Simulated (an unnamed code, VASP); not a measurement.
# CClF3 at 2 levels of theory: results, times and hardware

The system is a crystal of composition CClF3. A relaxation of cell and atoms at the r²SCAN+rVV10 level (10 atoms, 6×6×6 k mesh) needed 70 min in VASP, with 1 MPI rank on an Intel Xeon.

Starting cell: 10 atoms, space group Fm-3m, edges of 6.078 Å, angles of 60°, 15.87 Å³ per atom. Relaxation of cell and atoms, run with VASP 6.6.1. Settings: plane waves to 660 eV with PAW (C, Cl, F); a 6×6×6 k mesh; no spin polarisation. r²SCAN+rVV10 took 70 min with 1 MPI rank on an Intel Xeon. Result: relaxed volume 15.75 Å³/atom, no gap.

The time of r²SCAN+rVV10 includes a first relaxation with PBE, which took 14 min.

Starting cell: 10 atoms, space group Fm-3m, edges of 6.097 Å, angles of 60°, 16.03 Å³ per atom. Relaxation of cell and atoms, computed with the unnamed code. Further output: fields on a grid. Settings: plane waves to 420 eV with PAW; a 4×4×4 k mesh; no spin polarisation; PBEsol. Result: relaxed volume 15.87 Å³/atom, no gap.

Each step of the r²SCAN+rVV10 run was launched with `mpirun -np 1 vasp_std > vasp.out`.

Each time is the wall time of a single run on a host shared with other jobs, which makes it rough. The results hold for the settings shown, and need not be converged.
